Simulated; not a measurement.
# How long does r²SCAN take for Sr2CaS3?

The system is a crystal of composition Sr2CaS3. A run at the r²SCAN level (6 atoms, 12×12×4 k mesh) finished in 42 s, on 2 threads of an Arm Neoverse N1. Every run below took under a minute.

Cell: 6 atoms, space group P-3m1, edges of 4.191, 4.191 and 10.275 Å, angles of 90°, 90° and 120°, 26.05 Å³ per atom. Single points with forces, stress and bands on a path, computed with an electronic-structure code. Settings: a 12×12×4 k mesh; no spin polarisation. Each one ran with 2 threads of an Arm Neoverse N1.
- PBE (plane waves to 420 eV with PAW): 21 s; gap 2.43 eV, pressure 0.4 GPa, largest force 0.006 eV/Å
- r²SCAN (plane waves to 500 eV with PAW): 42 s; gap 2.86 eV, pressure 0.0 GPa, largest force 0.002 eV/Å

No ratio is drawn from the two times, since the runs differ in settings.

The r²SCAN run was launched with `dft run input.yaml --threads 2 --pin off --max-ram 3686MiB --backend cpu --events-out ev --progress --plain --runs-dir out`.

Times are wall-clock times, each measured once on a shared host, where other jobs can slow it. The times of the program are those of a development build of December 2026. Gaps are read on the k mesh, which can miss the band edges. The results hold for the settings shown, and need not be converged.
